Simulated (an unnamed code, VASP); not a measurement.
# How long does HSE06 take for Li8SrNb7O23?

The system is a supercell of composition Li8SrNb7O23. A run at the HSE06 level (39 atoms, 1×1×1 shifted k mesh) finished in 92 s in the unnamed code, on 8 threads of an Arm Neoverse V2, building on an earlier run.

Cell: 39 atoms, edges of 5.550, 11.101 and 11.101 Å, angles of 55.7°, 11.18 Å³ per atom. Single points with forces, run with the unnamed code. Settings: a 1×1×1 shifted k mesh; spin-polarised; total moment held. Hardware for each run: 8 threads of an Arm Neoverse V2.

| Method | Basis | Gap (eV) | Largest force (eV/Å) | Net moment (μB) | Wall time | Notes |
| --- | --- | --- | --- | --- | --- | --- |
| PBE | PAW (an earlier set), 550 eV | 0.78 | 0.033 | 1.00 | 9.5 s |  |
| r²SCAN | PAW (an earlier set), 500 eV | 1.32 | 0.469 | 1.00 | 16 s |  |
| HSE06 | PAW (an earlier set), 420 eV | 2.57 | 0.927 | 1.00 | 92 s | started from an earlier run; also populations, field gradients and analysis of states |

No ratio to PBE is drawn for r²SCAN or HSE06, since the runs differ in settings.

The cell is the same as above. Single points with forces, stress and populations, computed with VASP 6.6.1. Settings: plane waves to 520 eV with PAW (Li_sv, Nb_sv, O, Sr_sv); a 1×1×1 shifted k mesh; spin-polarised; total moment held.

| Method | Largest force (eV/Å) | Net moment (μB) | Hardware | Notes |
| --- | --- | --- | --- | --- |
| PBE | 0.076 | 1.00 | 1 MPI rank, Intel Xeon Platinum 8259CL (Cascade Lake) | also fields on a grid |
| HSE06 | 0.929 | 1.00 | 1 × NVIDIA H100 + 1 MPI rank, AMD EPYC 7R13 (Zen 3) | PRECFOCK = Fast; also field gradients |

The HSE06 (unnamed code) run was launched with `dft run input.yaml --threads 8 --pin off --max-ram 18841MiB --backend cpu --events-out ev --progress --plain --runs-dir out`.

Times are wall-clock times, each measured once on a host shared with other jobs, which makes it rough. The times of the unnamed code are those of a development build of December 2026. With spin, its times can include a search for a lower state. Gaps lie between the cell's highest filled and lowest empty level on the k mesh. The 1×1×1 mesh is coarse, and a denser one would cost more. Results belong to these settings; their convergence is not shown here.
